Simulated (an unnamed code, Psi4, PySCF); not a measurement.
# CH3F3Ti: results and run times by method

CH3F3Ti (SMILES [CH3][Ti]([F])([F])[F]) has 8 atoms, and is taken here as neutral and with spin multiplicity 1. A run at the CCSD(T)/def2-TZVPP level (230 basis functions) needed 1.9 min in the unnamed code, on 4 threads of an Intel Xeon Platinum 8488C (Sapphire Rapids).

Neighbour distances: Ti–F 1.75 Å, Ti–C 2.04 Å, C–H 1.09 Å. Single points, run with the unnamed code. Each run used 4 threads of an Intel Xeon Platinum 8488C (Sapphire Rapids).

| Method | Basis | Energy (hartree) | Correlation energy (hartree) | HOMO–LUMO gap (eV) | Dipole (D) | Wall time | Notes |
| --- | --- | --- | --- | --- | --- | --- | --- |
| LDA | def2-TZVPP (230 functions) | −1184.99372 | – | 3.66 | – | 1.1 s |  |
| revPBE-D4 | def2-TZVPP (230 functions) | −1189.10496 | – | 3.83 | – | 1.4 s |  |
| B97M-V | def2-TZVPP (230 functions) | −1188.97523 | – | 4.40 | – | 5.5 s |  |
| r²SCAN-D4 | def2-TZVPP (230 functions) | −1189.13039 | – | 4.24 | 1.43 | 2.8 s | also forces |
| CAM-B3LYP-D4 | def2-TZVPP (230 functions) | −1189.23622 | – | 9.03 | – | 2.5 s |  |
| HSE06-D4 | def2-TZVPP (230 functions) | −1188.72953 | – | 5.62 | – | 2.4 s |  |
| PBE0-D4 | def2-TZVPP (230 functions) | −1188.75248 | – | 6.41 | – | 2.5 s |  |
| PBE-QIDH | def2-TZVPP (230 functions) | −1188.58946 | – | – | – | 4.6 s | 9 frozen orbitals |
| MP2 | def2-QZVPP (411 functions) | −1188.20919 | −1.47974 | – | – | 13 s | 9 frozen orbitals |
| RPA@PBE | def2-TZVPP (230 functions) | −1188.66899 | −2.09431 | – | – | 4.5 s | 9 frozen orbitals |
| CCSD(T) | def2-TZVPP (230 functions) | −1188.12584 | −1.42743 | – | – | 1.9 min | 9 frozen orbitals |

With matching settings and hardware, PBE-QIDH/def2-TZVPP took about 4.3 times as long as LDA/def2-TZVPP, RPA@PBE/def2-TZVPP about 4.2 times and CCSD(T)/def2-TZVPP about 110 times. No ratio to LDA/def2-TZVPP is drawn for r²SCAN-D4/def2-TZVPP or MP2/def2-QZVPP, since the runs differ in settings.

Neighbour distances: Ti–F 1.75 Å, Ti–C 2.04 Å, C–H 1.09 Å. Single points, computed with PySCF 2.14.0. Settings: density fitting. Hardware for each run: 2 threads of an Intel Xeon Platinum 8259CL (Cascade Lake).

| Method | Basis | Energy (hartree) | Correlation energy (hartree) | HOMO–LUMO gap (eV) | Dipole (D) | Notes |
| --- | --- | --- | --- | --- | --- | --- |
| PBE-D4 | def2-TZVPP (230 functions) | −1188.75291 | – | 3.79 | 1.31 |  |
| r²SCAN-D4 | def2-TZVPP (230 functions) | −1189.13057 | – | 4.24 | 1.41 |  |
| PBE0-D4 | def2-TZVPP (230 functions) | −1188.75256 | – | 6.41 | 1.54 |  |
| B2PLYP | def2-TZVPP (230 functions) | −1188.93381 | – | – | – | 9 frozen orbitals |
| MP2 | def2-TZVPP (230 functions) | −1188.05912 | −1.36078 | – | – | 9 frozen orbitals |
| CCSD(T) | def2-TZVP (187 functions) | −1188.06486 | −1.37310 | – | – | 9 frozen orbitals |

Neighbour distances: Ti–F 1.75 Å, Ti–C 2.04 Å, C–H 1.09 Å. Single points, run with Psi4 1.11. Settings: density fitting. Hardware for each run: 2 threads of an Intel Xeon Platinum 8259CL (Cascade Lake).

| Method | Basis | Energy (hartree) | Correlation energy (hartree) | HOMO–LUMO gap (eV) | Dipole (D) | Notes |
| --- | --- | --- | --- | --- | --- | --- |
| PBE-D4 | def2-TZVPP (230 functions) | −1188.75288 | – | 3.79 | 1.33 |  |
| r²SCAN-D4 | def2-TZVPP (230 functions) | −1189.13078 | – | 4.24 | 1.43 |  |
| B3LYP-D4 | def2-TZVPP (230 functions) | −1189.32246 | – | 5.85 | 1.57 |  |
| MP2 | def2-QZVPP (411 functions) | −1188.20877 | −1.47940 | – | – | 9 frozen orbitals; density fitting for correlation |

No ratio to PBE-D4/def2-TZVPP is drawn for r²SCAN-D4/def2-TZVPP, B3LYP-D4/def2-TZVPP or MP2/def2-QZVPP, since the runs differ in settings.

The CCSD(T)/def2-TZVPP run was launched with `dft run in.yaml --threads 4 --pin off --events-out ev --progress --plain --max-ram 10444MiB`.

Times are wall-clock times, each measured once on a host shared with other jobs, which makes it rough. The unnamed code was a development build of December 2026, and later builds may differ in speed. Unless noted, its times include a search for a lower state from other starts. The results hold for the settings shown, and need not be converged.
